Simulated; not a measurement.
Si15: results and run times by method

Si15 has 15 atoms, and is taken here with a charge of −1 and with spin multiplicity 2. A run at the PBE-QIDH/def2-SVP level (270 basis functions) needed 2.6 min, on 4 threads of an Arm Neoverse V1. Every run below took under five minutes.

Neighbour distances: Si–Si 2.28 to 2.74 Å. Single points, computed with an electronic-structure code. Settings: def2-SVP (270 functions); unrestricted; no search from other starts. Each one ran with 4 threads of an Arm Neoverse V1.

Method    Energy (hartree)  Wall time  Notes
PBE-D4    −4339.09781       27 s       started from an earlier run
PBE0-D4   −4339.44409       79 s
PBE-QIDH  −4337.94817       2.6 min    75 frozen orbitals; density fitting

No ratio to PBE-D4 is drawn for PBE0-D4 or PBE-QIDH, since the runs differ in settings.

The PBE-QIDH run was launched with:
    dft run in.yaml --threads 4 --pin off --events-out ev --progress --plain --max-ram 6963MiB

Each time is the wall time of a single run on a shared host, where other jobs can slow it. The program was a development build of December 2026, and later builds may differ in speed. The results hold for the settings shown, and need not be converged.
